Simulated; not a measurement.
# The cost of calculations on C5H6OS

C5H6OS (SMILES CC#CC(S)=CO) has 13 atoms, and is taken here as neutral and with spin multiplicity 1. A run at the CCSD(T)/def2-SVP level (132 basis functions) took 44 s, on 2 threads of an Arm Neoverse V1.

Neighbour distances include: C–S 1.80 Å, C–O 1.35 Å, C–C 1.22 to 1.46 Å, S–H 1.35 Å. Single points, run with an electronic-structure code. Each run used 2 threads of an Arm Neoverse V1.
- MP2 (def2-TZVPP, 312 functions; 11 frozen orbitals): 17 s; energy −666.46269 hartree, correlation energy −1.20627 hartree
- CCSD(T) (def2-SVP, 132 functions; 11 frozen orbitals): 44 s; energy −665.87426 hartree, correlation energy −1.06244 hartree

No cost ratio is given, since the runs differ in settings.

Another geometry was used too. Neighbour distances include: C–S 1.78 Å, C–O 1.36 Å, C–C 1.20 to 1.44 Å, S–H 1.33 Å. Single point, run with an electronic-structure code. Settings: def2-SVP (132 functions); no search from other starts. r²SCAN-D4 took 3.6 s on 2 threads of an Arm Neoverse V1. Result: energy −666.96739 hartree, HOMO–LUMO gap 3.81 eV.

The CCSD(T)/def2-SVP run was launched with `dft run input.yaml --threads 2 --pin off --max-ram 5220MiB --events-out events.jsonl --progress --plain --runs-dir runs`.

Times are wall-clock times, each measured once on a shared host, where other jobs can slow it. The times of the program are those of a development build of December 2026. Unless noted, its times include a search for a lower state from other starts. The results hold for the settings shown, and need not be converged.
